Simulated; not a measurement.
# Timings for La2O3: PBE, CCSD(T) and more

La2O3 has 5 atoms, and is taken here as neutral and with spin multiplicity 1. A run at the CCSD(T)/def2-TZVPP level (205 basis functions) finished in 2.5 min, on 4 threads of an Arm Neoverse V2, building on an earlier run. Every run below took under five minutes.

Neighbour distances: La–La 3.04 Å, La–O 2.21 Å. Single points, run with an electronic-structure code. Settings: no search from other starts; core potential; started from an earlier run. Hardware for each run: 4 threads of an Arm Neoverse V2.

| Method | Basis | Energy (hartree) | Correlation energy (hartree) | HOMO–LUMO gap (eV) | Wall time | Notes |
| --- | --- | --- | --- | --- | --- | --- |
| PBE-D4 | def2-TZVP (173 functions) | −289.00361 | – | 2.48 | 1.9 s |  |
| r²SCAN-D4 | def2-TZVP (173 functions) | −289.10549 | – | 3.08 | 5.5 s | also forces |
| BHLYP-D4 | def2-TZVP (173 functions) | −288.87366 | – | 5.71 | 2.8 s |  |
| PBE0-D4 | def2-TZVP (173 functions) | −288.92449 | – | 4.22 | 2.9 s |  |
| ωB97X-V | def2-TZVP (173 functions) | −289.03107 | – | 7.63 | 9.0 s |  |
| MP2 | def2-TZVP (173 functions) | −288.37755 | −1.22196 | – | 1.6 s | 3 frozen orbitals |
| RPA@PBE | def2-TZVP (173 functions) | −288.81308 | −1.75142 | – | 4.6 s | 3 frozen orbitals |
| CCSD(T) | def2-TZVPP (205 functions) | −288.47280 | −1.30270 | – | 2.5 min | 3 frozen orbitals |

No ratio to PBE-D4/def2-TZVP is drawn for the higher levels, because of different settings or a start from an earlier run.

The CCSD(T)/def2-TZVPP run was launched with `dft run in.yaml --threads 4 --pin off --events-out ev --progress --plain --max-ram 4787MiB`.

Times are wall-clock times, each measured once on a shared host, where other jobs can slow it. The program was a development build of December 2026, and later builds may differ in speed. Results belong to these settings; their convergence is not shown here.
